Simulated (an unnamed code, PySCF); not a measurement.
# What CCSD(T) cost for C5H5OP

C5H5OP (SMILES C=Pc1ccoc1) has 12 atoms, and is taken here as neutral and with spin multiplicity 1. A run at the CCSD(T)/def2-SVP level (127 basis functions) took 31 s in the unnamed code, on 2 threads of an Arm Neoverse V2.

Neighbour distances: C–P 1.67 to 1.81 Å, C–O 1.34 to 1.35 Å, C–C 1.36 to 1.43 Å, C–H 1.07 to 1.08 Å. NMR calculations, computed with PySCF 2.14.0 (with in-house routines). Settings: pcSseg-1 (151 functions); density fitting. Each one ran with 1 thread of an Arm Neoverse V2.
- KT3: mean C shielding 51.5 ppm, mean H shielding 24.25 ppm, HOMO–LUMO gap 3.14 eV
- B3LYP (continuum solvent, tetrahydrofuran; also field gradients and a triplet excitation): mean C shielding 34.3 ppm, mean H shielding 23.98 ppm, HOMO–LUMO gap 4.54 eV
- PBE0 (also field gradients and a triplet excitation): mean C shielding 41.1 ppm, mean H shielding 23.97 ppm, HOMO–LUMO gap 4.96 eV

No ratio to KT3 is drawn for B3LYP or PBE0, since the runs differ in settings.

Another geometry was used too. Neighbour distances: C–P 1.67 to 1.81 Å, C–O 1.35 to 1.36 Å, C–C 1.36 to 1.44 Å, C–H 1.09 to 1.10 Å. Single points, run with the unnamed code. Hardware for each run: 2 threads of an Arm Neoverse V2.
- MP2 (def2-TZVPP, 298 functions; 11 frozen orbitals): 15 s; energy −609.06553 hartree, correlation energy −1.16916 hartree
- CCSD(T) (def2-SVP, 127 functions; 11 frozen orbitals): 31 s; energy −608.51079 hartree, correlation energy −1.03817 hartree

No cost ratio is given, since the runs differ in settings.

Another geometry was used too. Neighbour distances: C–P 1.66 to 1.81 Å, C–O 1.34 to 1.35 Å, C–C 1.36 to 1.43 Å, C–H 1.07 to 1.08 Å. Single point, run with the unnamed code. Settings: def2-SVP (127 functions); no search from other starts. r²SCAN-D4 took 3.3 s on 2 threads of an Arm Neoverse V2. Result: energy −609.57401 hartree.

The CCSD(T)/def2-SVP run was launched with `dft run input.yaml --threads 2 --pin off --max-ram 4350MiB --events-out events.jsonl --progress --plain --runs-dir runs`.

Times are wall-clock times, each measured once on a shared host, where other jobs can slow it. The unnamed code was a development build of December 2026, and later builds may differ in speed. Unless noted, its times include a search for a lower state from other starts. The results hold for the settings shown, and need not be converged.
